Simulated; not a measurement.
# Timings for Mn3AlN3: PBE and r²SCAN

The system is a crystal of composition Mn3AlN3. A run at the r²SCAN level (7 atoms, 10×10×4 k mesh) needed 1.7 min, on 1 thread of an Intel Xeon Platinum 8124M (Skylake/Cascade Lake). Every run below took under five minutes.

Starting cell: 7 atoms, space group P4/mmm, edges of 3.252, 3.252 and 7.525 Å, angles of 90°, 11.37 Å³ per atom. Relaxation of cell and atoms, run with an electronic-structure code. Further output: populations. Settings: plane waves to 420 eV with PAW; a 4×4×2 k mesh; spin-polarised. PBE took 84 s on 1 thread of an Intel Xeon Platinum 8124M (Skylake/Cascade Lake). Result: relaxed volume 9.64 Å³/atom, no gap, net moment 8.34 μB.

Another cell: 7 atoms, space group P4/mmm, edges of 2.946, 2.946 and 7.857 Å, angles of 90°, 9.74 Å³ per atom. Single point with forces, stress and populations, computed with an electronic-structure code. Settings: plane waves to 500 eV with PAW; a 10×10×4 k mesh; spin-polarised. r²SCAN took 1.7 min on 1 thread of an Intel Xeon Platinum 8124M (Skylake/Cascade Lake). Result: no gap, pressure 7.4 GPa, largest force 0.433 eV/Å, net moment 10.64 μB.

The r²SCAN run was launched with `dft run input.yaml --threads 1 --pin off --max-ram 2560MiB --backend cpu --events-out ev --progress --plain --runs-dir out`.

Times are wall-clock times, each measured once on a shared host, where other jobs can slow it. The times of the program are those of a development build of December 2026. With spin, its times can include a search for a lower state. The 4×4×2 mesh is coarse, and a denser one would cost more. Some runs may not have reached the lowest state. The results hold for the settings shown, and need not be converged.
